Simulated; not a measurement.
# C2H7BrO2Si2: results and run times by method

C2H7BrO2Si2 (SMILES O[SiH]1CC[SiH](Br)O1) has 14 atoms, and is taken here as neutral and with spin multiplicity 1. A run at the CCSD(T)/def2-SVP level (159 basis functions) finished in 53 s, on 4 threads of an Arm Neoverse V1. Every run below took under a minute.

Neighbour distances include: Si–Br 2.24 Å, Si–O 1.66 to 1.69 Å, Si–C 1.89 to 1.90 Å, C–C 1.56 Å. Single points, run with an electronic-structure code. Each run used 4 threads of an Arm Neoverse V1.
- MP2 (def2-TZVPP, 354 functions; 23 frozen orbitals): 13 s; energy −3381.48631 hartree, correlation energy −1.32255 hartree
- CCSD(T) (def2-SVP, 159 functions; 23 frozen orbitals): 53 s; energy −3380.49193 hartree, correlation energy −1.14241 hartree

No cost ratio is given, since the runs differ in settings.

Another geometry was used too. Neighbour distances include: Si–Br 2.20 Å, Si–O 1.62 to 1.65 Å, Si–C 1.90 Å, C–C 1.54 Å. Single point, computed with an electronic-structure code. Settings: def2-SVP (159 functions); no search from other starts. r²SCAN-D4 took 3.3 s on 4 threads of an Arm Neoverse V1. Result: energy −3383.35856 hartree.

The CCSD(T)/def2-SVP run was launched with `dft run input.yaml --threads 4 --pin off --max-ram 7830MiB --events-out events.jsonl --progress --plain --runs-dir runs`.

Each time is the wall time of a single run on a host shared with other jobs, which makes it rough. The times of the program are those of a development build of December 2026. Unless noted, its times include a search for a lower state from other starts. Results belong to these settings; their convergence is not shown here.
